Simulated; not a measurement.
# Timings for HfI2Cl2: MP2 and CCSD(T)

HfI2Cl2 has 5 atoms, and is taken here as neutral and with spin multiplicity 3, which need not be its ground state. A run at the CCSD(T)/def2-SVP level (120 basis functions) finished in 3.6 min, on 2 threads of an Arm Neoverse V1. Every run below took under five minutes.

Neighbour distances: Hf–I 2.88 Å, I–I 3.20 Å, Hf–Cl 2.33 Å. Single points, run with an electronic-structure code. Settings: unrestricted; core potential. Each one ran with 2 threads of an Arm Neoverse V1.

| Method | Basis | Energy (hartree) | Correlation energy (hartree) | Wall time | Notes |
| --- | --- | --- | --- | --- | --- |
| MP2 | def2-TZVPP (240 functions) | −1561.71728 | −1.65726 | 50 s | 18 frozen orbitals |
| CCSD(T) | def2-SVP (120 functions) | −1560.45558 | −0.74525 | 3.6 min | 18 frozen orbitals |

No cost ratio is given, since the runs differ in settings.

The CCSD(T)/def2-SVP run was launched with `dft run input.yaml --threads 2 --pin off --max-ram 5220MiB --events-out events.jsonl --progress --plain --runs-dir runs`.

Each time is the wall time of a single run on a host shared with other jobs, which makes it rough. The program was a development build of December 2026, and later builds may differ in speed. Unless noted, its times include a search for a lower state from other starts. The results hold for the settings shown, and need not be converged.
